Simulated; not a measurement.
# CAlF3O at 3 levels of theory: results, times and hardware

CAlF3O has 6 atoms, and is taken here with a charge of −1 and with spin multiplicity 2. A run at the PBE0-D4/def2-TZVPD level (240 basis functions) finished in 29 s, on 4 threads of an Intel Xeon at 2.6 GHz, building on an earlier run. Every run below took under a minute.

Neighbour distances: Al–F 1.66 Å, Al–C 2.17 Å, C–O 1.12 Å. Single points, run with an electronic-structure code. Settings: def2-TZVPD (240 functions); unrestricted; no search from other starts; started from an earlier run. Each one ran with 4 threads of an Intel Xeon at 2.6 GHz.
- PBE-D4: 10 s; energy −655.19513 hartree
- r²SCAN-D4: 52 s; energy −655.53257 hartree
- PBE0-D4: 29 s; energy −655.20936 hartree

No ratio to PBE-D4 is drawn for r²SCAN-D4 or PBE0-D4, because of a start from an earlier run. The highest filled level lies above zero in at least one run, where the extra charge is then held only by the finite basis.

The PBE0-D4 run was launched with `dft run in.yaml --threads 4 --pin off --events-out ev --progress --plain --max-ram 3916MiB`.

Times are wall-clock times, each measured once on a shared host, where other jobs can slow it. The program was a development build of December 2026, and later builds may differ in speed. Results belong to these settings; their convergence is not shown here.
